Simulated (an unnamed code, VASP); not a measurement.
# SnTeS4: PBE and r²SCAN

The system is a crystal of composition SnTeS4. A relaxation of cell and atoms at the r²SCAN+rVV10 level (6 atoms, 6×6×6 k mesh) finished in 4.4 min in the unnamed code, on 2 threads of an Arm Neoverse V2.

Starting cell: 6 atoms, space group I-4, edges of 5.769 Å, angles of 111°, 111° and 106.5°, 24.58 Å³ per atom. Relaxation of cell and atoms, computed with the unnamed code. Further output: fields on a grid. Settings: plane waves to 500 eV with PAW; a 6×6×6 k mesh; no spin polarisation. r²SCAN+rVV10 took 4.4 min on 2 threads of an Arm Neoverse V2. Result: relaxed volume 27.02 Å³/atom, gap 0.97 eV.

Another cell: 6 atoms, space group I-4, edges of 6.686 Å, angles of 123.7°, 123.7° and 83.7°, 33.04 Å³ per atom. Single point with forces and stress, computed with VASP 6.6.1. Settings: plane waves to 500 eV with PAW (S, Sn_d, Te); a 3×3×3 k mesh; no spin polarisation; PBE. Result: gap 1.23 eV, pressure 0.1 GPa, largest force 0.031 eV/Å.

The r²SCAN+rVV10 run was launched with `dft run input.yaml --threads 2 --pin off --max-ram 2211MiB --backend cpu --events-out ev --progress --plain --runs-dir out`.

Times are wall-clock times, each measured once on a shared host, where other jobs can slow it. The times of the unnamed code are those of a development build of December 2026. Gaps are read on the k mesh, which can miss the band edges. The results hold for the settings shown, and need not be converged.
